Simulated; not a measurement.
BSiH3S: results and run times by method

BSiH3S has 6 atoms, and is taken here as neutral and with spin multiplicity 1. A run at the CCSD(T)/def2-TZVPP level (157 basis functions) finished in 12 s, on 2 threads of an Arm Neoverse V2.

Neighbour distances: Si–S 2.11 Å, B–Si 1.99 Å, S–H 1.35 Å, B–H 1.20 Å. Single points, computed with an electronic-structure code. Settings: def2-TZVPP (157 functions). Each run used 2 threads of an Arm Neoverse V2.

Method     Energy (hartree)  Correlation energy (hartree)  HOMO–LUMO gap (eV)  Wall time  Notes
PBE-D4     −713.95514        –                             –                   1.2 s
r²SCAN-D4  −714.24081        –                             –                   2.6 s
B3LYP-D4   −714.37043        –                             –                   1.7 s
PBE0-D4    −714.01930        –                             4.11                1.6 s
ωB97M-V    −714.25506        –                             –                   6.0 s
CCSD(T)    −713.32141        −0.44405                      –                   12 s       11 frozen orbitals

With matching settings and hardware, r²SCAN-D4 took about 2.0 times as long as PBE-D4, ωB97M-V about 4.8 times and CCSD(T) about 9.6 times.

The CCSD(T) run was launched with:
    dft run in.yaml --threads 2 --pin off --events-out ev --progress --plain --max-ram 4352MiB

Each time is the wall time of a single run on a host shared with other jobs, which makes it rough. The times of the program are those of a development build of December 2026. Unless noted, its times include a search for a lower state from other starts. Results belong to these settings; their convergence is not shown here.
